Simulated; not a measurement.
# How long does CCSD(T) take for C6H12O?

C6H12O has 19 atoms, and is taken here with a charge of +1 and with spin multiplicity 2. A run at the CCSD(T)/def2-TZVPP level (385 basis functions) took 7.6 min, on one NVIDIA H100 GPU and 2 threads of an AMD EPYC 7R13 (Zen 3).

Neighbour distances: C–O 1.42 Å, C–C 1.52 to 1.53 Å, O–H 0.96 Å, C–H 1.09 to 1.10 Å. Single points, computed with an electronic-structure code. Settings: unrestricted. Hardware for each run: one NVIDIA H100 GPU and 2 threads of an AMD EPYC 7R13 (Zen 3).

| Method | Basis | Energy (hartree) | Correlation energy (hartree) | Wall time | Notes |
| --- | --- | --- | --- | --- | --- |
| PBE-D4 | def2-TZVPP (385 functions) | −310.47307 | – | 15 s |  |
| r²SCAN-D4 | def2-TZVPP (385 functions) | −310.68432 | – | 10 s |  |
| B3LYP-D4 | def2-TZVPP (385 functions) | −310.88304 | – | 21 s |  |
| PBE0-D4 | def2-TZVPP (385 functions) | −310.49770 | – | 8.0 s |  |
| ωB97M-V | def2-TZVPP (385 functions) | −310.69318 | – | 23 s |  |
| B2PLYP | def2-TZVPP (385 functions) | −310.56580 | – | 16 s | 7 frozen orbitals |
| MP2 | def2-QZVPP (759 functions) | −310.14893 | −1.29599 | 29 s | 7 frozen orbitals |
| CCSD(T) | def2-TZVPP (385 functions) | −310.18839 | −1.34942 | 7.6 min | 7 frozen orbitals |

No ratio to PBE-D4/def2-TZVPP is drawn for the higher levels, because of different settings or searches for a lower state.

The CCSD(T)/def2-TZVPP run was launched with `dft run in.yaml --threads 2 --pin off --events-out ev --progress --plain --max-ram 32768MiB --backend cuda --devices 0, --max-vram 18GiB`.

Times are wall-clock times, each measured once on a shared host, where other jobs can slow it. Other jobs may have used the GPU too. The times of the program are those of a development build of December 2026. Unless noted, its times include a search for a lower state from other starts. The results hold for the settings shown, and need not be converged.
